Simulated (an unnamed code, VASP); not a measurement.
# The cost of calculations on CaAl2Ge2

The system is a crystal of composition CaAl2Ge2.

Starting cell: 5 atoms, space group P-3m1, edges of 4.176, 4.176 and 7.177 Å, angles of 90°, 90° and 120°, 21.68 Å³ per atom. Relaxations of the atoms, run with the unnamed code. Settings: no spin polarisation.
- PBE (plane waves to 420 eV with PAW; 8×8×4 mesh; also populations, fields on a grid and field gradients): 50 s on 1 thread of an Intel Xeon at 2.5 GHz (Skylake/Cascade Lake); no gap
- PBEsol (plane waves to 420 eV with PAW; 12×12×6 mesh; also fields on a grid): 51 s on 1 thread of an Arm Neoverse V2; no gap
- r²SCAN (plane waves to 500 eV with PAW; 12×12×6 mesh): 2.4 min on 1 thread of an Arm Neoverse V1; no gap

No ratio to PBE is drawn for r²SCAN, since the runs differ in hardware and settings. A busy host probably lengthened the run of PBE.

Another cell: 5 atoms, space group P-3m1, edges of 4.192, 4.192 and 7.204 Å, angles of 90°, 90° and 120°, 21.92 Å³ per atom. Single point with forces and stress, run with VASP 6.6.1. Settings: plane waves to 410 eV with PAW (Al, Ca_sv, Ge_d); a 3×3×2 k mesh; no spin polarisation; HSE06. Result: gap 0.39 eV, pressure −0.6 GPa, largest force 0.241 eV/Å.

Each step of the HSE06 run was launched with `mpirun -np 1 vasp_std > vasp.out`.

Each time is the wall time of a single run on a host shared with other jobs, which makes it rough. The times of the unnamed code are those of a development build of December 2026. Gaps are read on the k mesh, which can miss the band edges. The results hold for the settings shown, and need not be converged.
